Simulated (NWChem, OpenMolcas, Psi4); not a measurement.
# Si2H4F2: results and run times by method

Si2H4F2 (SMILES F[SiH2][SiH2]F) has 8 atoms, and is taken here as neutral and with spin multiplicity 3, which need not be its ground state. A run at the CCSD(T)/6-31G* level (72 basis functions) took 59 s in Psi4, on 1 thread of an AMD EPYC 7B13 (Zen 3).

Neighbour distances: Si–Si 2.35 Å, Si–F 1.60 Å, Si–H 1.49 Å. Single points, computed with Psi4 1.11. Settings: 6-31G* (72 functions); unrestricted.

| Method | Energy (hartree) | Correlation energy (hartree) | Dipole (D) | Wall time | Hardware | Notes |
| --- | --- | --- | --- | --- | --- | --- |
| PBE | −780.43101 | – | 1.82 | 22 s | 1 thread, AMD EPYC 7B13 (Zen 3) |  |
| r²SCAN | −780.78684 | – | 1.96 | 94 s | 1 thread, Intel Xeon Platinum 8259CL (Cascade Lake) | also forces |
| HF | −778.90923 | – | 2.58 | 5.4 s | 1 thread, AMD EPYC 7B13 (Zen 3) | also forces |
| B3LYP | −780.96032 | – | 2.09 | 23 s | 1 thread, Intel Xeon Platinum 8488C (Sapphire Rapids) | also forces |
| HSE06 | −780.53347 | – | 2.14 | 52 s | 1 thread, Intel Xeon Platinum 8488C (Sapphire Rapids) | also forces |
| PBE0 | −780.48341 | – | 2.13 | 41 s | 1 thread, Intel Xeon Platinum 8259CL (Cascade Lake) | also forces |
| B2PLYP | −780.48997 | – | – | 15 s | 1 thread, Intel Xeon 6975P-C (Granite Rapids) | 12 frozen orbitals; density fitting for correlation |
| MP2 | −779.41087 | −0.50164 | – | 4.8 s | 1 thread, AMD EPYC 7B13 (Zen 3) | 12 frozen orbitals |
| MP3 | −779.42542 | −0.51619 | – | 6.0 s | 1 thread, Intel Xeon Platinum 8488C (Sapphire Rapids) | 12 frozen orbitals |
| CCSD | −779.44362 | −0.53438 | – | 32 s | 1 thread, AMD EPYC 7B13 (Zen 3) | 12 frozen orbitals |
| CCSD(T) | −779.45578 | −0.54655 | – | 59 s | 1 thread, AMD EPYC 7B13 (Zen 3) | 12 frozen orbitals |

With matching settings and hardware, PBE0 took about 0.43 times as long as r²SCAN. A ratio under one can come from fewer iterations or a quieter host. No ratio to r²SCAN is drawn for the other higher levels, since the runs differ in hardware or settings. MP2 gives 92 % of the correlation energy of CCSD(T).

The geometry is the same as above. Single points, computed with OpenMolcas 26.06. Settings: 6-31G* (72 functions). Each run used 1 thread of an Intel Xeon 6975P-C (Granite Rapids).

| Method | Energy (hartree) | Dipole (D) | Notes |
| --- | --- | --- | --- |
| PBE | −780.43100 | 1.82 | unrestricted |
| r²SCAN | −780.78686 | 1.96 | unrestricted |
| HF | −778.90923 | 2.58 | unrestricted |
| B3LYP | −780.96032 | 2.09 | unrestricted |
| CCSD(T) | −779.45577 | – | 12 frozen orbitals; restricted open-shell |

The geometry is the same as above. Single points, computed with NWChem 7.3.0. Settings: 6-31G* (72 functions); unrestricted. Each one ran with 1 thread of an Intel Xeon at 2.3 GHz.

| Method | Energy (hartree) | Correlation energy (hartree) | Dipole (D) | Notes |
| --- | --- | --- | --- | --- |
| SVWN5 | −777.31088 | – | 1.97 |  |
| HF | −778.90923 | – | 2.58 |  |
| PBE0 | −780.48341 | – | 2.13 |  |
| MP2 | −779.41087 | −0.50164 | – | 12 frozen orbitals |

The CCSD(T) (Psi4) run was launched with `psi4 --qcschema job.json -n 1 --memory 2200MB`.

Times are wall-clock times, each measured once on a host shared with other jobs, which makes it rough. The results hold for the settings shown, and need not be converged.
